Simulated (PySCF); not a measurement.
# Timings for C4N4S4Sm: BLYP and ωB97X

C4N4S4Sm has 13 atoms, and is taken here with a charge of −1 and with spin multiplicity 1. A run at the ωB97X level (217 basis functions) took 76 s in PySCF, on 4 threads of an Intel Xeon at 2.5 GHz (Skylake/Cascade Lake), building on an earlier run. Every run below took under five minutes.

Neighbour distances: Sm–N 2.30 Å, C–S 1.60 Å, C–N 1.19 Å. Single points with forces, computed with PySCF 2.14.0. Settings: Sm lcecp-1-SVP with ECP51, N def2-SVP, C def2-SVP, S def2-SVP (217 functions); density fitting; 5 f electrons in the core, outside the multiplicity; started from an earlier run. Each one ran with 4 threads of an Intel Xeon at 2.5 GHz (Skylake/Cascade Lake).
- BLYP: 47 s; energy −1998.40313 hartree, HOMO–LUMO gap 3.73 eV
- ωB97X: 76 s; energy −1998.37614 hartree, HOMO–LUMO gap 9.65 eV

No ratio is drawn from the two times, because of a start from an earlier run.

The ωB97X run was launched with `OMP_NUM_THREADS=4 python run.py`.

Times are wall-clock times, each measured once on a host shared with other jobs, which makes it rough. Results belong to these settings; their convergence is not shown here.
